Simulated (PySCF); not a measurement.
Timings for C2H9BClP: PBE, PBE0 and more

C2H9BClP (SMILES [PH3+][BH2-]CCCl) has 14 atoms, and is taken here as neutral and with spin multiplicity 1. A run at the PBE0/6-311+G** level (180 basis functions) needed 2.0 min in PySCF, on 1 thread of an Intel Xeon 6975P-C (Granite Rapids). Every run below took under five minutes.

Neighbour distances include: C–Cl 1.80 Å, B–P 1.93 Å, C–C 1.51 Å, B–C 1.64 Å. Single points with forces, computed with PySCF 2.14.0. Each one ran with 1 thread of an Intel Xeon 6975P-C (Granite Rapids).

Method  Basis                      Energy (hartree)  HOMO–LUMO gap (eV)  Dipole (D)  Wall time  Notes
BP86    pcseg-1 (123 functions)    −908.03691        5.62                5.16        58 s
r²SCAN  def2-SVP (123 functions)   −907.55281        6.18                5.06        69 s
HF      def2-SVP (123 functions)   −905.53890        14.57               5.47        13 s
B3LYP   6-31G* (101 functions)     −908.01141        7.48                5.10        40 s       Cartesian functions
PBE0    def2-SVP (123 functions)   −907.26285        7.86                5.09        43 s
PBE0    6-311+G** (180 functions)  −907.63759        7.26                5.23        2.0 min

On like hardware and at like settings, PBE0/def2-SVP took about 3.4 times as long as HF/def2-SVP. No ratio to HF/def2-SVP is drawn for B3LYP/6-31G* or PBE0/6-311+G**, since the runs differ in settings.

Another geometry was used too. Neighbour distances include: C–Cl 1.81 Å, B–P 1.96 Å, C–C 1.51 Å, B–C 1.61 Å. NMR calculations, computed with PySCF 2.14.0 (with in-house routines). Settings: pcSseg-1 (144 functions); density fitting. Hardware for each run: 1 thread of an Arm Neoverse V2.

Method  Mean C shielding (ppm)  Mean H shielding (ppm)  HOMO–LUMO gap (eV)  Wall time
PBE     136.2                   28.15                   6.28                16 s
PBE0    143.2                   28.35                   8.55                12 s

With matching settings and hardware, PBE0 took about 0.71 times as long as PBE. A ratio under one can come from fewer iterations or a quieter host.

The PBE0/6-311+G** run was launched with:
    OMP_NUM_THREADS=1 python input.py

Times are wall-clock times, each measured once on a shared host, where other jobs can slow it. The results hold for the settings shown, and need not be converged.
